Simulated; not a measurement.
# BSi2H5Cl: results and run times by method

BSi2H5Cl has 9 atoms, and is taken here as neutral and with spin multiplicity 2. A run at the r²SCAN-D4/def2-SVP level (93 basis functions) took 2.8 s, on 2 threads of an Intel Xeon Platinum 8259CL (Cascade Lake).

Neighbour distances: Si–Cl 2.06 Å, B–Si 1.95 to 2.00 Å, Si–H 1.47 to 1.48 Å, B–H 1.19 to 1.20 Å. Single points, computed with an electronic-structure code. Settings: unrestricted. Each one ran with 2 threads of an Intel Xeon Platinum 8259CL (Cascade Lake).

| Method | Basis | Energy (hartree) | Wall time | Notes |
| --- | --- | --- | --- | --- |
| r²SCAN-D4 | def2-SVP (93 functions) | −1066.55704 | 2.8 s | no search from other starts |
| HF | STO-3G (37 functions) | −1053.04820 | 0.34 s |  |

No cost ratio is given, since the runs differ in settings.

The r²SCAN-D4/def2-SVP run was launched with `dft run input.yaml --threads 2 --pin off --max-ram 4350MiB --events-out events.jsonl --progress --plain --runs-dir runs`.

Times are wall-clock times, each measured once on a shared host, where other jobs can slow it. The times of the program are those of a development build of December 2026. Unless noted, its times include a search for a lower state from other starts. The results hold for the settings shown, and need not be converged.
